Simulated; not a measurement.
# Timings for C5H12O2: r²SCAN and revPBE0

C5H12O2 has 19 atoms, and is taken here with a charge of −1 and with spin multiplicity 2. A run at the revPBE0/pcseg-2 level (378 basis functions) needed 24 s, on one NVIDIA H100 GPU and 2 threads of an AMD EPYC 7R13 (Zen 3).

Neighbour distances: C–O 1.41 Å, C–C 1.52 Å, C–H 1.09 to 1.10 Å. Single point with forces, run with an electronic-structure code. Settings: pcseg-2 (378 functions); unrestricted. revPBE0 took 24 s on one NVIDIA H100 GPU and 2 threads of an AMD EPYC 7R13 (Zen 3). Result: energy −348.08847 hartree.

Another geometry was used too. Neighbour distances: C–O 1.16 to 1.54 Å, C–C 1.36 to 1.80 Å, C–H 0.68 to 1.27 Å. No bond of normal length joins C4H7O, CH3O, H and H, which come within 1.51 Å. The geometry need not be a minimum. Single point, run with an electronic-structure code. Settings: aug-cc-pVDZ (269 functions); unrestricted. r²SCAN took 2.6 min on 2 threads of an AMD EPYC 7R13 (Zen 3). Result: energy −347.26147 hartree.

The revPBE0/pcseg-2 run was launched with `dft run in.yaml --threads 2 --pin off --events-out ev --progress --plain --max-ram 32768MiB --backend cuda --devices 0, --max-vram 18GiB`.

Each time is the wall time of a single run on a host shared with other jobs, which makes it rough. Other jobs may have used the GPU too. The program was a development build of December 2026, and later builds may differ in speed. Unless noted, its times include a search for a lower state from other starts. Results belong to these settings; their convergence is not shown here.
